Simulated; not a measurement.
# C2H11N3Si at 11 levels of theory: results, times and hardware

C2H11N3Si (SMILES CC[Si](N)(N)N) has 17 atoms, and is taken here as neutral and with spin multiplicity 1. A run at the CCSD(T)/def2-SVP level (143 basis functions) finished in 12 s, on 8 threads of an Arm Neoverse V1. Every run below took under a minute.

Neighbour distances include: Si–N 1.71 to 1.72 Å, Si–C 1.88 Å, C–C 1.53 Å, N–H 1.01 Å. Single points, run with an electronic-structure code. Each run used 8 threads of an Arm Neoverse V1.

| Method | Basis | Energy (hartree) | Correlation energy (hartree) | HOMO–LUMO gap (eV) | Dipole (D) | Wall time | Notes |
| --- | --- | --- | --- | --- | --- | --- | --- |
| BLYP-D4 | def2-TZVPP (351 functions) | −536.72926 | – | 5.16 | – | 2.1 s |  |
| revPBE-D4 | def2-TZVPP (351 functions) | −536.71114 | – | 5.31 | – | 2.1 s |  |
| B97M-V | def2-TZVPP (351 functions) | −536.71993 | – | 5.83 | – | 8.5 s |  |
| r²SCAN-D4 | def2-TZVPP (351 functions) | −536.65343 | – | 6.31 | 0.88 | 4.5 s | also forces |
| HSE06-D4 | def2-TZVPP (351 functions) | −536.39425 | – | 6.76 | – | 3.3 s |  |
| PBE0-D4 | def2-TZVPP (351 functions) | −536.41560 | – | 7.53 | – | 3.1 s |  |
| ωB97X-V | def2-TZVPP (351 functions) | −536.69910 | – | 11.82 | – | 7.5 s |  |
| PBE-QIDH | def2-TZVPP (351 functions) | −536.29293 | – | – | – | 6.5 s | 10 frozen orbitals |
| MP2 | def2-TZVPP (351 functions) | −535.78231 | −1.12372 | – | – | 4.1 s | 10 frozen orbitals |
| RPA@PBE | def2-TZVPP (351 functions) | −536.43508 | −1.83816 | – | – | 7.5 s | 10 frozen orbitals |
| CCSD(T) | def2-SVP (143 functions) | −535.24600 | −0.99163 | – | – | 12 s | 10 frozen orbitals |

At the same numerical settings on the same kind of machine, PBE-QIDH/def2-TZVPP took about 3.0 times as long as BLYP-D4/def2-TZVPP, MP2/def2-TZVPP about 1.9 times and RPA@PBE/def2-TZVPP about 3.5 times. No ratio to BLYP-D4/def2-TZVPP is drawn for r²SCAN-D4/def2-TZVPP or CCSD(T)/def2-SVP, since the runs differ in settings.

The CCSD(T)/def2-SVP run was launched with `dft run in.yaml --threads 8 --pin off --events-out ev --progress --plain --max-ram 18278MiB`.

Times are wall-clock times, each measured once on a shared host, where other jobs can slow it. The times of the program are those of a development build of December 2026. Unless noted, its times include a search for a lower state from other starts. The results hold for the settings shown, and need not be converged.
